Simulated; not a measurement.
# What HF and r²SCAN cost for In2SiH3F

In2SiH3F has 7 atoms, and is taken here as neutral and with spin multiplicity 1. A run at the r²SCAN-D4/def2-SVP level (99 basis functions) needed 7.0 s, on 1 thread of an Intel Xeon at 2.5 GHz (Skylake/Cascade Lake).

Neighbour distances: In–In 3.31 Å, In–Si 2.74 Å, In–F 2.17 Å, Si–H 1.49 to 1.50 Å. Single points, computed with an electronic-structure code. Hardware for each run: 1 thread of an Intel Xeon at 2.5 GHz (Skylake/Cascade Lake).

| Method | Basis | Energy (hartree) | HOMO–LUMO gap (eV) | Wall time | Notes |
| --- | --- | --- | --- | --- | --- |
| r²SCAN-D4 | def2-SVP (99 functions) | −771.36159 | 2.15 | 7.0 s | no search from other starts; core potential |
| HF | STO-3G (71 functions) | −11751.06852 | – | 7.5 s |  |

No ratio is drawn from the two times, since the runs differ in settings. A busy host probably lengthened the run of HF/STO-3G.

The r²SCAN-D4/def2-SVP run was launched with `dft run input.yaml --threads 1 --pin off --max-ram 2610MiB --events-out events.jsonl --progress --plain --runs-dir runs`.

Times are wall-clock times, each measured once on a shared host, where other jobs can slow it. The times of the program are those of a development build of December 2026. Unless noted, its times include a search for a lower state from other starts. The results hold for the settings shown, and need not be converged.
